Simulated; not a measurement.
# The cost of calculations on PaHgO3

The system is a crystal of composition PaHgO3. A run at the r²SCAN-D4+U level (5 atoms, 6×6×6 k mesh) needed 7.7 s, on 8 threads of an Arm Neoverse V2, building on an earlier run. Every run below took under ten seconds.

Cell: 5 atoms, space group Pm-3m, edges of 4.388 Å, angles of 90°, 16.90 Å³ per atom. Single points with forces, stress and populations, computed with an electronic-structure code. Settings: a 6×6×6 k mesh; spin-polarised. Each run used 8 threads of an Arm Neoverse V2.
- PBE (plane waves to 420 eV with PAW): 2.2 s; no gap, pressure −1.5 GPa, net moment 0.40 μB
- r²SCAN-D4+U (plane waves to 500 eV with PAW; U = 1 eV on Pa; started from an earlier run): 7.7 s; no gap, pressure −4.6 GPa, net moment 0.00 μB

No cost ratio is given, since the runs differ in settings.

The r²SCAN-D4+U run was launched with `dft run input.yaml --threads 8 --pin off --max-ram 12288MiB --backend cpu --events-out ev --progress --plain --runs-dir out`.

Each time is the wall time of a single run on a host shared with other jobs, which makes it rough. The times of the program are those of a development build of December 2026. With spin, its times can include a search for a lower state. Some runs may not have reached the lowest state. The results hold for the settings shown, and need not be converged.
